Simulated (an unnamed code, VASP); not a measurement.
# CsZnI3: results and run times by method

The system is a crystal of composition CsZnI3. A run at the HSE06 level (5 atoms, 2×2×2 k mesh) took 29 s in the unnamed code, on 4 threads of an Arm Neoverse N1.

Cell: 5 atoms, space group Pm-3m, edges of 5.763 Å, angles of 90°, 38.28 Å³ per atom. Single points with forces and stress, run with the unnamed code. Settings: no spin polarisation.

| Method | Basis | k mesh | Gap (eV) | Pressure (GPa) | Wall time | Hardware | Notes |
| --- | --- | --- | --- | --- | --- | --- | --- |
| PBE | PAW, 420 eV | 4×4×4 | none | 0.7 | 4.1 s | 2 threads, Arm Neoverse V1 | also bands on a path |
| r²SCAN | PAW, 500 eV | 4×4×4 | none | 0.0 | 10 s | 2 threads, Arm Neoverse V1 |  |
| HSE06 | PAW, 420 eV | 2×2×2 | none | 0.6 | 29 s | 4 threads, Arm Neoverse N1 |  |

No ratio to PBE is drawn for r²SCAN or HSE06, since the runs differ in hardware or settings.

The cell is the same as above. Single points, run with VASP 6.6.1. Settings: no spin polarisation.

| Method | Basis | k mesh | Gap (eV) | Pressure (GPa) | Hardware | Notes |
| --- | --- | --- | --- | --- | --- | --- |
| PBE | PAW (Cs_sv, I, Zn), 500 eV | 4×4×4 | none | 0.7 | 1 MPI rank, AMD EPYC (Zen 3) |  |
| r²SCAN | PAW (Cs_sv, I, Zn), 550 eV | 4×4×4 | none | 0.0 | 1 MPI rank, Intel Xeon Platinum 8481C (Sapphire Rapids) |  |
| HSE06 | PAW (Cs_sv, I, Zn), 520 eV | 2×2×2 | none | 0.5 | 1 MPI rank, Intel Xeon Platinum 8375C (Ice Lake) | PRECFOCK = Fast; also fields on a grid |

Starting cell: 5 atoms, space group Pm-3m, edges of 5.710 Å, angles of 90°, 37.23 Å³ per atom. Relaxation of cell and atoms, run with the unnamed code. Settings: plane waves to 500 eV with PAW; a 6×6×6 k mesh; no spin polarisation. r²SCAN took 3.1 min on 1 thread of an AMD EPYC 7571. Result: relaxed volume 38.26 Å³/atom, no gap.

The HSE06 (unnamed code) run was launched with `dft run input.yaml --threads 4 --pin off --max-ram 4608MiB --backend cpu --events-out ev --progress --plain --runs-dir out`.

Each time is the wall time of a single run on a shared host, where other jobs can slow it. The unnamed code was a development build of December 2026, and later builds may differ in speed. The 2×2×2 mesh is coarse, and a denser one would cost more. Results belong to these settings; their convergence is not shown here.
